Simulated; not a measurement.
# The cost of calculations on SnH2Br2

The system is a crystal of composition SnH2Br2. A run at the r²SCAN level (5 atoms, 8×8×8 k mesh) needed 17 s, on 1 thread of an Arm Neoverse V1, building on an earlier run. Every run below took under five minutes.

Cell: 5 atoms, space group I4/mmm, edges of 5.267 Å, angles of 120.5°, 120.5° and 89.2°, 20.51 Å³ per atom. Single points, computed with an electronic-structure code. Settings: an 8×8×8 k mesh; no spin polarisation. Hardware for each run: 1 thread of an Arm Neoverse V1.
- LDA (plane waves to 420 eV with PAW; also forces, stress, bands on a path, DOS, Bader charges and populations): 62 s; gap 1.90 eV, pressure −3.5 GPa, largest force 0.776 eV/Å
- PBE (plane waves to 420 eV with PAW; started from an earlier run; also bands on a path): 16 s; gap 2.08 eV
- r²SCAN (plane waves to 500 eV with PAW; started from an earlier run; also analysis of states): 17 s; gap 2.48 eV

No ratio to PBE is drawn for r²SCAN, since the runs differ in settings. The forces show that the atoms are well away from equilibrium.

The r²SCAN run was launched with `dft run input.yaml --threads 1 --pin off --max-ram 2560MiB --backend cpu --events-out ev --progress --plain --runs-dir out`.

Each time is the wall time of a single run on a shared host, where other jobs can slow it. The program was a development build of December 2026, and later builds may differ in speed. Gaps are read on the k mesh, which can miss the band edges. The results hold for the settings shown, and need not be converged.
